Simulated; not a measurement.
# The cost of calculations on Mg4TeSe3

The system is a crystal of composition Mg4TeSe3. A run at the HSE06 level (8 atoms, 2×4×2 k mesh) needed 1.8 min, on 4 threads of an Arm Neoverse V2. Every run below took under five minutes.

Cell: 8 atoms, space group Pm, edges of 6.965, 4.310 and 7.470 Å, angles of 90°, 28.03 Å³ per atom. Single points with forces, stress and bands on a path, run with an electronic-structure code. Settings: no spin polarisation. Each one ran with 4 threads of an Arm Neoverse V2.

| Method | Basis | k mesh | Gap (eV) | Pressure (GPa) | Largest force (eV/Å) | Wall time | Notes |
| --- | --- | --- | --- | --- | --- | --- | --- |
| PBE | PAW, 420 eV | 4×6×4 | 2.02 | 1.0 | 0.028 | 23 s |  |
| r²SCAN | PAW, 500 eV | 4×6×4 | 2.66 | 0.0 | 0.001 | 26 s |  |
| HSE06 | PAW, 420 eV | 2×4×2 | 2.90 | 0.1 | 0.017 | 1.8 min | also fields on a grid |
| PBE0 | PAW, 420 eV | 2×4×2 | 3.56 | 0.1 | 0.015 | 1.8 min | also fields on a grid |

No ratio to PBE is drawn for r²SCAN, HSE06 or PBE0, since the runs differ in settings.

Starting cell: 8 atoms, space group Pm, edges of 7.013, 4.344 and 7.527 Å, angles of 90°, 28.66 Å³ per atom. Relaxation of cell and atoms, run with an electronic-structure code. Settings: plane waves to 500 eV with PAW; a 4×6×4 k mesh; no spin polarisation. r²SCAN took 91 s on 4 threads of an Arm Neoverse V2. Result: relaxed volume 28.03 Å³/atom, gap 2.66 eV.

The HSE06 run was launched with `dft run input.yaml --threads 4 --pin off --max-ram 5529MiB --backend cpu --events-out ev --progress --plain --runs-dir out`.

Each time is the wall time of a single run on a host shared with other jobs, which makes it rough. The program was a development build of December 2026, and later builds may differ in speed. Gaps are read on the k mesh, which can miss the band edges. The results hold for the settings shown, and need not be converged.
